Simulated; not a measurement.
# What PBE and r²SCAN cost for LaAlSi2

The system is a crystal of composition LaAlSi2. A run at the r²SCAN level (8 atoms, 9×9×3 k mesh) took 2.2 min, on 1 thread of an Arm Neoverse V1, building on an earlier run.

Starting cell: 8 atoms, space group P-3m1, edges of 4.167, 4.167 and 11.531 Å, angles of 90°, 90° and 120°, 21.68 Å³ per atom. Relaxation of cell and atoms, run with an electronic-structure code. Settings: plane waves to 420 eV with PAW; a 12×12×4 k mesh; no spin polarisation. PBE took 98 s on 1 thread of an Intel Xeon Platinum 8375C (Ice Lake). Result: relaxed volume 21.71 Å³/atom, no gap.

Another cell: 8 atoms, space group P-3m1, edges of 4.242, 4.242 and 11.561 Å, angles of 90°, 90° and 120°, 22.52 Å³ per atom. Single point with forces, stress, bands on a path, DOS, Bader charges, populations and fields on a grid, computed with an electronic-structure code. Settings: plane waves to 500 eV with PAW; a 9×9×3 k mesh; no spin polarisation; started from an earlier run. r²SCAN took 2.2 min on 1 thread of an Arm Neoverse V1. Result: no gap, pressure −2.7 GPa, largest force 0.342 eV/Å.

The r²SCAN run was launched with `dft run input.yaml --threads 1 --pin off --max-ram 2560MiB --backend cpu --events-out ev --progress --plain --runs-dir out`.

Times are wall-clock times, each measured once on a shared host, where other jobs can slow it. The times of the program are those of a development build of December 2026. The results hold for the settings shown, and need not be converged.
